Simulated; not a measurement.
# Timings for W22AlSe48: r²SCAN and HSE06

The system is a supercell of composition W22AlSe48 with a charge of −4 per cell. A run at the HSE06 level (71 atoms, 1×1×1 shifted k mesh) took 2.7 min, on one NVIDIA H100 GPU and 4 threads of an AMD EPYC 7R13 (Zen 3). Every run below took under five minutes.

Cell: 71 atoms, edges of 11.258, 11.258 and 12.826 Å, angles of 90°, 90° and 120°, 19.83 Å³ per atom. Single points with forces, computed with an electronic-structure code. Settings: a 1×1×1 shifted k mesh; spin-polarised; total moment held. Each run used one NVIDIA H100 GPU and 4 threads of an AMD EPYC 7R13 (Zen 3).
- r²SCAN (plane waves to 500 eV with PAW (an earlier set)): 57 s; gap 0.27 eV, largest force 0.396 eV/Å, net moment 1.00 μB
- HSE06 (plane waves to 420 eV with PAW (an earlier set)): 2.7 min; largest force 0.594 eV/Å

No cost ratio is given, since the runs differ in settings. At one k point in this cell, the results of HSE06 may be off.

Times are wall-clock times, each measured once on a host shared with other jobs, which makes it rough. Other jobs may have used the GPU too. The program was a development build of December 2026, and later builds may differ in speed. With spin, its times can include a search for a lower state. Gaps lie between the cell's highest filled and lowest empty level on the k mesh. The results hold for the settings shown, and need not be converged.
